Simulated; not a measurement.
# WF2 at 10 levels of theory: results, times and hardware

WF2 has 3 atoms, and is taken here with a charge of +1 and with spin multiplicity 6, which need not be its ground state. A run at the CCSDT(Q)/def2-SVP level (60 basis functions) took 1.9 min, on one NVIDIA H100 GPU and 2 threads of an AMD EPYC 7R13 (Zen 3). Every run below took under five minutes.

Neighbour distances: W–F 2.11 Å. Single points, computed with an electronic-structure code. Settings: def2-SVP (60 functions); unrestricted; core potential.

| Method | Energy (hartree) | Correlation energy (hartree) | Wall time | Hardware | Notes |
| --- | --- | --- | --- | --- | --- |
| PBE | −265.98148 | – | 20 s | 1 thread, AMD EPYC 7R13 (Zen 3) |  |
| r²SCAN | −266.08274 | – | 42 s | 1 thread, AMD EPYC 7R13 (Zen 3) |  |
| HF | −264.72403 | – | 7.5 s | 1 thread, AMD EPYC 7R13 (Zen 3) |  |
| B3LYP | −266.13277 | – | 11 s | 1 thread, AMD EPYC 7R13 (Zen 3) |  |
| PBE0 | −265.90999 | – | 9.0 s | 1 thread, AMD EPYC 7R13 (Zen 3) |  |
| ωB97M-V | −265.94613 | – | 37 s | 1 thread, AMD EPYC 7R13 (Zen 3) |  |
| B2PLYP | −265.74420 | – | 25 s | 1 thread, AMD EPYC 7R13 (Zen 3) | 6 frozen orbitals |
| RPA@PBE | −265.39868 | −0.79813 | 21 s | 1 thread, AMD EPYC 7R13 (Zen 3) | 6 frozen orbitals |
| CCSD(T) | −265.14628 | −0.42225 | 74 s | 1 thread, AMD EPYC 7R13 (Zen 3) | 6 frozen orbitals |
| CCSDT(Q) | −265.15590 | −0.43186 | 1.9 min | 1 × NVIDIA H100 + 2 threads, AMD EPYC 7R13 (Zen 3) | 6 frozen orbitals |

No ratio to PBE is drawn for the higher levels, because of different hardware or searches for a lower state. CCSDT(Q) lies 9.62 millihartree below CCSD(T). The T1 diagnostic reaches 0.076, so coupled cluster is less dependable here than usual.

The CCSDT(Q) run was launched with `dft run in.yaml --threads 2 --pin off --events-out ev --progress --plain --max-ram 24576MiB --backend cuda --devices 0, --max-vram 18GiB`.

Times are wall-clock times, each measured once on a host shared with other jobs, which makes it rough. Other jobs may have used the GPU too. The program was a development build of December 2026, and later builds may differ in speed. Unless noted, its times include a search for a lower state from other starts. The results hold for the settings shown, and need not be converged.
